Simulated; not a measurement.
# C3H6SSi: results and run times by method

C3H6SSi has 11 atoms, and is taken here as neutral and with spin multiplicity 1. A geometry optimisation at the BHLYP-D4/def2-SVP level (108 basis functions) finished in 50 s, on 2 threads of an Arm Neoverse V1. Every run below took under a minute.

Neighbour distances at the start include: C–S 1.66 Å, Si–C 1.60 Å, C–C 1.45 to 1.48 Å, Si–H 1.51 to 1.52 Å. Geometry optimisations, run with an electronic-structure code. Settings: def2-SVP (108 functions).
- PBE-D4: 16 s on 4 threads of an Arm Neoverse V1; energy −804.76584 hartree, dipole 2.74 D
- BHLYP-D4: 50 s on 2 threads of an Arm Neoverse V1; energy −805.15967 hartree, dipole 2.79 D

No ratio is drawn from the two times, since the runs differ in hardware and settings.

The BHLYP-D4 run was launched with `dft run input.yaml --threads 2 --pin off --max-ram 3072MiB --backend cpu --events-out ev --progress --plain --runs-dir out`.

Each time is the wall time of a single run on a shared host, where other jobs can slow it. The program was a development build of December 2026, and later builds may differ in speed. Unless noted, its times include a search for a lower state from other starts. The results hold for the settings shown, and need not be converged.
